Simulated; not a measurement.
# What PBEsol and HSE06 cost for Si16C16H4

The system is a slab of composition Si16C16H4. A run at the HSE06 level (36 atoms, 4×3×1 k mesh) finished in 3.6 min, on 7 threads of an Arm Neoverse V2. Every run below took under five minutes.

Starting cell: 36 atoms, edges of 3.081, 4.357 and 38.606 Å, angles of 90°. Relaxation of the atoms, computed with an electronic-structure code. Further output: populations. Settings: plane waves to 420 eV with PAW; a 6×4×1 k mesh; no spin polarisation. PBEsol took 66 s on 7 threads of an Arm Neoverse V2. Result: gap 1.39 eV.

Cell: 36 atoms, edges of 3.081, 4.357 and 38.606 Å, angles of 90°. Its atoms' positions may differ from those above. Single point with forces, populations and analysis of states, run with an electronic-structure code. Settings: plane waves to 420 eV with PAW; a 4×3×1 k mesh; no spin polarisation. HSE06 took 3.6 min on 7 threads of an Arm Neoverse V2. Result: gap 2.39 eV, largest force 0.370 eV/Å.

Each time is the wall time of a single run on a host shared with other jobs, which makes it rough. The times of the program are those of a development build of December 2026. Gaps lie between the cell's highest filled and lowest empty level on the k mesh. The results hold for the settings shown, and need not be converged.
